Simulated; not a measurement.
# What PBE and MP2 cost for C7H12

C7H12 has 19 atoms, and is taken here with a charge of +1 and with spin multiplicity 2. A run at the MP2/def2-QZVPP level (759 basis functions) finished in 38 s, on one NVIDIA H100 GPU and 2 threads of an AMD EPYC 7R13 (Zen 3).

Neighbour distances: C–C 1.20 to 1.53 Å, C–H 1.09 to 1.10 Å. Single points, run with an electronic-structure code. Settings: unrestricted. Each run used one NVIDIA H100 GPU and 2 threads of an AMD EPYC 7R13 (Zen 3).

| Method | Basis | Energy (hartree) | Correlation energy (hartree) | Wall time | Notes |
| --- | --- | --- | --- | --- | --- |
| PBE-D4 | def2-TZVPP (385 functions) | −273.31416 | – | 28 s |  |
| r²SCAN-D4 | def2-TZVPP (385 functions) | −273.51570 | – | 35 s |  |
| B3LYP-D4 | def2-TZVPP (385 functions) | −273.71497 | – | 18 s |  |
| PBE0-D4 | def2-TZVPP (385 functions) | −273.34849 | – | 21 s |  |
| ωB97M-V | def2-TZVPP (385 functions) | −273.52723 | – | 39 s |  |
| B2PLYP | def2-TZVPP (385 functions) | −273.41317 | – | 24 s | 7 frozen orbitals |
| MP2 | def2-TZVPP (385 functions) | −272.93022 | −1.11322 | 17 s | 7 frozen orbitals |
| MP2 | def2-QZVPP (759 functions) | −273.01373 | −1.18419 | 38 s | 7 frozen orbitals |

No ratio to PBE-D4/def2-TZVPP is drawn for the higher levels, because of different settings or searches for a lower state.

The MP2/def2-QZVPP run was launched with `dft run in.yaml --threads 2 --pin off --events-out ev --progress --plain --max-ram 32768MiB --backend cuda --devices 0, --max-vram 18GiB`.

Times are wall-clock times, each measured once on a shared host, where other jobs can slow it. Other jobs may have used the GPU too. The program was a development build of December 2026, and later builds may differ in speed. Unless noted, its times include a search for a lower state from other starts. The results hold for the settings shown, and need not be converged.
